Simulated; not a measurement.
# GeHOF3 at 2 levels of theory: results, times and hardware

GeHOF3 (SMILES [OH][Ge]([F])([F])[F]) has 6 atoms, and is taken here as neutral and with spin multiplicity 3, which need not be its ground state. A run at the PBE0/def2-TZVPD level (223 basis functions) finished in 31 s, on 2 threads of an Arm Neoverse V1.

Neighbour distances: Ge–F 1.70 to 1.71 Å, Ge–O 1.73 Å, O–H 0.97 Å. Single point, run with an electronic-structure code. Settings: def2-TZVPD (223 functions); unrestricted. PBE0 took 31 s on 2 threads of an Arm Neoverse V1. Result: energy −2451.79586 hartree.

Another geometry was used too. Neighbour distances: Ge–F 1.67 to 1.69 Å, Ge–O 1.68 Å, O–H 0.96 Å. Single point, computed with an electronic-structure code. Settings: def2-SVP (93 functions); unrestricted; no search from other starts. r²SCAN-D4 took 3.6 s on 2 threads of an Arm Neoverse V1. Result: energy −2451.48766 hartree.

The PBE0/def2-TZVPD run was launched with `dft run input.yaml --threads 2 --pin off --max-ram 5220MiB --events-out events.jsonl --progress --plain --runs-dir runs`.

Each time is the wall time of a single run on a shared host, where other jobs can slow it. The times of the program are those of a development build of December 2026. Unless noted, its times include a search for a lower state from other starts. The results hold for the settings shown, and need not be converged.
